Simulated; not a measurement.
# CClFNOSi: results and run times by method

CClFNOSi has 6 atoms, and is taken here as neutral and with spin multiplicity 2. A run at the CCSD(T)/def2-SVP level (92 basis functions) needed 38 s, on 1 thread of an Arm Neoverse V1.

Neighbour distances include: Si–Cl 2.07 Å, Si–F 1.62 Å, Si–N 1.71 Å, C–O 1.17 Å. Single points, run with an electronic-structure code. Settings: def2-SVP (92 functions); unrestricted. Hardware for each run: 1 thread of an Arm Neoverse V1.

| Method | Energy (hartree) | Correlation energy (hartree) | Wall time | Notes |
| --- | --- | --- | --- | --- |
| PBE | −1016.67825 | – | 3.9 s |  |
| r²SCAN | −1017.10726 | – | 9.9 s |  |
| HF | −1014.72500 | – | 1.7 s |  |
| B3LYP | −1017.30865 | – | 5.4 s |  |
| ωB97M-V | −1017.17607 | – | 22 s |  |
| MP2 | −1015.56508 | −0.84008 | 2.1 s | 14 frozen orbitals |
| CCSD(T) | −1015.60782 | −0.88282 | 38 s | 14 frozen orbitals |

No ratio to PBE is drawn for the higher levels, because of different settings or searches for a lower state. MP2 gives 95 % of the correlation energy of CCSD(T).

The CCSD(T) run was launched with `dft run run.yaml --threads 1 --pin off --max-ram 3480MiB --events-out events.jsonl --progress --plain --runs-dir runs`.

Times are wall-clock times, each measured once on a host shared with other jobs, which makes it rough. The program was a development build of December 2026, and later builds may differ in speed. Unless noted, its times include a search for a lower state from other starts. The results hold for the settings shown, and need not be converged.
